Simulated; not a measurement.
# C2HLiN: results and run times by method

C2HLiN (SMILES [Li][C]1=[N+]=C1) has 5 atoms, and is taken here with a charge of +1 and with spin multiplicity 1. A run at the CCSD(T)/def2-TZVPP level (126 basis functions) took 24 s, on 1 thread of an AMD EPYC (Zen 3).

Neighbour distances: C–N 1.30 to 1.37 Å, C–C 1.37 Å, Li–C 2.09 Å, C–H 1.09 Å. Single points, computed with an electronic-structure code. Hardware for each run: 1 thread of an AMD EPYC (Zen 3).

| Method | Basis | Energy (hartree) | Correlation energy (hartree) | HOMO–LUMO gap (eV) | Wall time | Notes |
| --- | --- | --- | --- | --- | --- | --- |
| PBE0 | def2-TZVPD (137 functions) | −138.62042 | – | 6.68 | 5.7 s | also forces |
| CCSD(T) | def2-TZVPP (126 functions) | −138.50959 | −0.53359 | – | 24 s | 3 frozen orbitals |

No ratio is drawn from the two times, since the runs differ in settings.

Another geometry was used too. Neighbour distances: C–N 1.30 to 1.36 Å, C–C 1.39 Å, Li–C 2.05 Å, C–H 1.07 Å. Single point, computed with an electronic-structure code. Settings: def2-SVP (56 functions); no search from other starts. r²SCAN-D4 took 2.9 s on 1 thread of an AMD EPYC (Zen 3). Result: energy −138.55643 hartree.

The CCSD(T)/def2-TZVPP run was launched with `dft run input.yaml --threads 1 --pin off --max-ram 2610MiB --events-out events.jsonl --progress --plain --runs-dir runs`.

Times are wall-clock times, each measured once on a shared host, where other jobs can slow it. The program was a development build of December 2026, and later builds may differ in speed. Unless noted, its times include a search for a lower state from other starts. The results hold for the settings shown, and need not be converged.
